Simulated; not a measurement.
# What PBE and CCSD(T) cost for AlAsH6

AlAsH6 has 8 atoms, and is taken here with a charge of +1 and with spin multiplicity 2. A run at the CCSD(T)/cc-pVDZ level (75 basis functions) finished in 35 s, on 1 thread of an Intel Xeon Platinum 8488C (Sapphire Rapids). Every run below took under five minutes.

Neighbour distances: Al–As 2.65 Å, As–H 1.51 Å, Al–H 1.60 Å. Single points, computed with an electronic-structure code. Settings: cc-pVDZ (75 functions); unrestricted. Each one ran with 1 thread of an Intel Xeon Platinum 8488C (Sapphire Rapids).

| Method | Energy (hartree) | Correlation energy (hartree) | Wall time | Notes |
| --- | --- | --- | --- | --- |
| BLYP | −2481.50567 | – | 21 s |  |
| PBE | −2480.98258 | – | 21 s |  |
| r²SCAN | −2481.42861 | – | 45 s |  |
| HF | −2479.18863 | – | 12 s |  |
| HSE06 | −2481.06830 | – | 87 s |  |
| PBE0 | −2481.07315 | – | 44 s |  |
| ωB97M-V | −2481.28746 | – | 4.3 min |  |
| PBE-QIDH | −2480.59763 | – | 2.6 min | 14 frozen orbitals |
| MP2 | −2479.39357 | −0.20494 | 12 s | 14 frozen orbitals |
| RPA@PBE0 | −2479.56740 | −0.40902 | 87 s | 14 frozen orbitals |
| CCSD(T) | −2479.44795 | −0.25932 | 35 s | 14 frozen orbitals |

No ratio to PBE is drawn for the higher levels, because of different settings or searches for a lower state. MP2 gives 79 % of the correlation energy of CCSD(T).

The CCSD(T) run was launched with `dft run job.yaml --threads 1 --pin off --max-ram 2610MiB --events-out events.jsonl --progress --plain --runs-dir runs`.

Each time is the wall time of a single run on a host shared with other jobs, which makes it rough. The program was a development build of December 2026, and later builds may differ in speed. Unless noted, its times include a search for a lower state from other starts. The results hold for the settings shown, and need not be converged.
